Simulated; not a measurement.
# C6H6S2: results and run times by method

C6H6S2 (SMILES C=Cc1cscc1S) has 14 atoms, and is taken here as neutral and with spin multiplicity 1. A run at the r²SCAN-D4/def2-SVP level (150 basis functions) needed 2.4 s, on 4 threads of an Arm Neoverse V1. Every run below took under ten seconds.

Neighbour distances: C–S 1.71 to 1.76 Å, C–C 1.33 to 1.45 Å, S–H 1.33 Å, C–H 1.07 to 1.08 Å. Single points, run with an electronic-structure code. Each run used 4 threads of an Arm Neoverse V1.
- r²SCAN-D4 (def2-SVP, 150 functions; no search from other starts): 2.4 s; energy −1027.99061 hartree
- HF (STO-3G, 54 functions): 0.24 s; energy −1014.21241 hartree

No ratio is drawn from the two times, since the runs differ in settings.

The r²SCAN-D4/def2-SVP run was launched with `dft run input.yaml --threads 4 --pin off --max-ram 7830MiB --events-out events.jsonl --progress --plain --runs-dir runs`.

Times are wall-clock times, each measured once on a shared host, where other jobs can slow it. The times of the program are those of a development build of December 2026. Unless noted, its times include a search for a lower state from other starts. The results hold for the settings shown, and need not be converged.
